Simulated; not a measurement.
Timings for C2H7ClOSi: LDA, CCSD(T) and more

C2H7ClOSi (SMILES CO[SiH2]CCl) has 12 atoms, and is taken here as neutral and with spin multiplicity 1. A run at the CCSD(T)/def2-TZVPP level (275 basis functions) finished in 3.3 min, on 4 threads of an Arm Neoverse V2.

Neighbour distances include: C–Cl 1.79 Å, Si–O 1.63 Å, Si–C 1.88 Å, C–O 1.41 Å. Single points, computed with an electronic-structure code. Each run used 4 threads of an Arm Neoverse V2.

Method      Basis                       Energy (hartree)  Correlation energy (hartree)  HOMO–LUMO gap (eV)  Dipole (D)  Wall time  Notes
LDA         def2-TZVPP (275 functions)  −901.50472        –                             5.49                –           1.3 s
BLYP-D4     def2-TZVPP (275 functions)  −905.41153        –                             5.63                –           2.0 s
B97M-V      def2-TZVPP (275 functions)  −905.24411        –                             6.30                –           11 s
r²SCAN-D4   def2-TZVPP (275 functions)  −905.31708        –                             6.23                0.53        5.5 s      also forces
HSE06-D4    def2-TZVPP (275 functions)  −904.99005        –                             7.23                –           3.4 s
PBE0-D4     def2-TZVPP (275 functions)  −905.01342        –                             8.01                –           3.3 s
r²SCANh-D4  def2-TZVPP (275 functions)  −905.30728        –                             7.12                –           6.0 s
PBE-QIDH    def2-TZVPP (275 functions)  −904.81901        –                             –                   –           6.0 s      13 frozen orbitals
MP2         def2-QZVPP (521 functions)  −904.22973        −0.96842                      –                   –           24 s       13 frozen orbitals
RPA@PBE     def2-TZVPP (275 functions)  −904.67304        −1.50293                      –                   –           5.5 s      13 frozen orbitals
CCSD(T)     def2-TZVPP (275 functions)  −904.22242        −0.99080                      –                   –           3.3 min    13 frozen orbitals

With matching settings and hardware, PBE-QIDH/def2-TZVPP took about 4.6 times as long as LDA/def2-TZVPP, RPA@PBE/def2-TZVPP about 4.2 times and CCSD(T)/def2-TZVPP about 150 times. No ratio to LDA/def2-TZVPP is drawn for r²SCAN-D4/def2-TZVPP or MP2/def2-QZVPP, since the runs differ in settings.

The CCSD(T)/def2-TZVPP run was launched with:
    dft run in.yaml --threads 4 --pin off --events-out ev --progress --plain --max-ram 10444MiB

Times are wall-clock times, each measured once on a shared host, where other jobs can slow it. The program was a development build of December 2026, and later builds may differ in speed. Unless noted, its times include a search for a lower state from other starts. The results hold for the settings shown, and need not be converged.
